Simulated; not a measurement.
# CuSi12O24: results and run times by method

The system is a supercell of composition CuSi12O24 with a charge of +1 per cell. A run at the HSE06 level (37 atoms, 1×1×1 shifted k mesh) finished in 28 s, on 8 threads of an Arm Neoverse V2. Every run below took under a minute.

Cell: 37 atoms, edges of 7.454, 7.454 and 10.042 Å, angles of 70.3°, 70.3° and 71.4°, 13.00 Å³ per atom. Single points with forces, computed with an electronic-structure code. Settings: no spin polarisation. Each one ran with 8 threads of an Arm Neoverse V2.

| Method | Basis | k mesh | Gap (eV) | Largest force (eV/Å) | Wall time |
| --- | --- | --- | --- | --- | --- |
| LDA | PAW (an earlier set), 420 eV | 1×1×1 shifted | 3.29 | 0.396 | 2.5 s |
| PBE | PAW (an earlier set), 420 eV | 2×2×2 shifted | 3.33 | 0.011 | 7.0 s |
| r²SCAN | PAW (an earlier set), 500 eV | 1×1×1 shifted | 3.67 | 0.313 | 4.9 s |
| HSE06 | PAW (an earlier set), 420 eV | 1×1×1 shifted | 5.25 | 0.391 | 28 s |

With matching settings and hardware, HSE06 took about 11 times as long as LDA. No ratio to LDA is drawn for r²SCAN, since the runs differ in settings. The gap is 1.96 eV wider with HSE06 than with LDA.

The HSE06 run was launched with `dft run input.yaml --threads 8 --pin off --max-ram 19783MiB --backend cpu --events-out ev --progress --plain --runs-dir out`.

Each time is the wall time of a single run on a shared host, where other jobs can slow it. The times of the program are those of a development build of December 2026. Gaps lie between the cell's highest filled and lowest empty level on the k mesh. The 1×1×1 mesh is coarse, and a denser one would cost more. The results hold for the settings shown, and need not be converged.
